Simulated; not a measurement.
# BSnNH3: results and run times by method

BSnNH3 (SMILES B=[N][SnH2-]) has 6 atoms, and is taken here with a charge of −1 and with spin multiplicity 1. A run at the CCSD(T)/def2-SVPD level (96 basis functions) needed 26 s, on 1 thread of an AMD EPYC (Zen 3).

Neighbour distances: Sn–N 2.18 Å, B–N 1.25 Å, Sn–H 1.82 Å, B–H 1.18 Å. Single points, computed with an electronic-structure code. Settings: core potential. Each run used 1 thread of an AMD EPYC (Zen 3).

| Method | Basis | Energy (hartree) | Correlation energy (hartree) | HOMO–LUMO gap (eV) | Wall time | Notes |
| --- | --- | --- | --- | --- | --- | --- |
| PBE0 | def2-TZVPD (157 functions) | −295.67374 | – | 4.18 | 9.9 s | also forces |
| MP2 | def2-TZVPPD (181 functions) | −294.92476 | −0.64850 | – | 12 s | 6 frozen orbitals |
| CCSD(T) | def2-SVPD (96 functions) | −294.61870 | −0.44115 | – | 26 s | 6 frozen orbitals |

No ratio to PBE0/def2-TZVPD is drawn for MP2/def2-TZVPPD or CCSD(T)/def2-SVPD, since the runs differ in settings.

The CCSD(T)/def2-SVPD run was launched with `dft run input.yaml --threads 1 --pin off --max-ram 2610MiB --events-out events.jsonl --progress --plain --runs-dir runs`.

Each time is the wall time of a single run on a shared host, where other jobs can slow it. The times of the program are those of a development build of December 2026. Unless noted, its times include a search for a lower state from other starts. Results belong to these settings; their convergence is not shown here.
